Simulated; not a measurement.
# C3H8Ge at 8 levels of theory: results, times and hardware

C3H8Ge (SMILES C1[CH2][GeH2][CH2]1) has 12 atoms, and is taken here as neutral and with spin multiplicity 1. A run at the CCSD(T)/def2-TZVPP level (253 basis functions) finished in 3.6 min, on 4 threads of an Arm Neoverse V1. Every run below took under five minutes.

Neighbour distances: Ge–C 1.98 Å, C–C 1.55 Å, Ge–H 1.54 Å, C–H 1.09 Å. Single points, run with an electronic-structure code. Hardware for each run: 4 threads of an Arm Neoverse V1.

| Method | Basis | Energy (hartree) | Correlation energy (hartree) | HOMO–LUMO gap (eV) | Dipole (D) | Wall time | Notes |
| --- | --- | --- | --- | --- | --- | --- | --- |
| PBE-D4 | def2-TZVPP (253 functions) | −2195.66946 | – | 6.30 | 0.48 | 3.1 s | also forces |
| r²SCAN-D4 | def2-TZVPP (253 functions) | −2196.06587 | – | 6.86 | 0.46 | 6.5 s | also forces |
| B3LYP-D4 | def2-TZVPP (253 functions) | −2196.21631 | – | 7.84 | 0.41 | 6.0 s | also forces |
| PBE0-D4 | def2-TZVPP (253 functions) | −2195.74755 | – | 8.31 | – | 3.6 s |  |
| ωB97X-V | def2-TZVPP (253 functions) | −2195.92868 | – | 12.57 | – | 8.5 s |  |
| B2PLYP | def2-TZVPP (253 functions) | −2195.66218 | – | – | – | 6.5 s | 12 frozen orbitals |
| MP2 | def2-QZVPP (500 functions) | −2194.76203 | −1.07894 | – | – | 32 s | 12 frozen orbitals |
| CCSD(T) | def2-TZVPP (253 functions) | −2194.48941 | −0.85349 | – | – | 3.6 min | 12 frozen orbitals |

At the same numerical settings on the same kind of machine, r²SCAN-D4/def2-TZVPP took about 2.1 times as long as PBE-D4/def2-TZVPP, and B3LYP-D4/def2-TZVPP about 2.0 times. No ratio to PBE-D4/def2-TZVPP is drawn for the other higher levels, since the runs differ in settings.

The CCSD(T)/def2-TZVPP run was launched with `dft run in.yaml --threads 4 --pin off --events-out ev --progress --plain --max-ram 10444MiB`.

Times are wall-clock times, each measured once on a shared host, where other jobs can slow it. The program was a development build of December 2026, and later builds may differ in speed. Unless noted, its times include a search for a lower state from other starts. The results hold for the settings shown, and need not be converged.
